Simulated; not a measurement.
# How long does CCSD(T) take for CH4BOSi?

CH4BOSi has 8 atoms, and is taken here as neutral and with spin multiplicity 2. A run at the CCSD(T)/def2-SVP level (80 basis functions) took 14 s, on 1 thread of an Arm Neoverse V2. Every run below took under a minute.

Neighbour distances include: B–Si 1.93 Å, C–O 1.22 Å, B–C 1.58 Å, Si–H 1.49 Å. Single points, computed with an electronic-structure code. Settings: def2-SVP (80 functions); unrestricted. Each run used 1 thread of an Arm Neoverse V2.

| Method | Energy (hartree) | Correlation energy (hartree) | Wall time | Notes |
| --- | --- | --- | --- | --- |
| PBE | −429.46601 | – | 3.6 s |  |
| HF | −428.39402 | – | 2.7 s |  |
| B3LYP | −429.81337 | – | 4.2 s |  |
| ωB97M-V | −429.69972 | – | 16 s |  |
| MP2 | −428.86685 | −0.47283 | 1.7 s | 8 frozen orbitals |
| CCSD(T) | −428.92804 | −0.53402 | 14 s | 8 frozen orbitals |

No ratio to PBE is drawn for the higher levels, because of different settings or searches for a lower state. MP2 gives 89 % of the correlation energy of CCSD(T).

The CCSD(T) run was launched with `dft run molecule.yaml --threads 1 --pin off --max-ram 3480MiB --events-out events.jsonl --progress --plain --runs-dir runs`.

Times are wall-clock times, each measured once on a host shared with other jobs, which makes it rough. The program was a development build of December 2026, and later builds may differ in speed. Unless noted, its times include a search for a lower state from other starts. The results hold for the settings shown, and need not be converged.
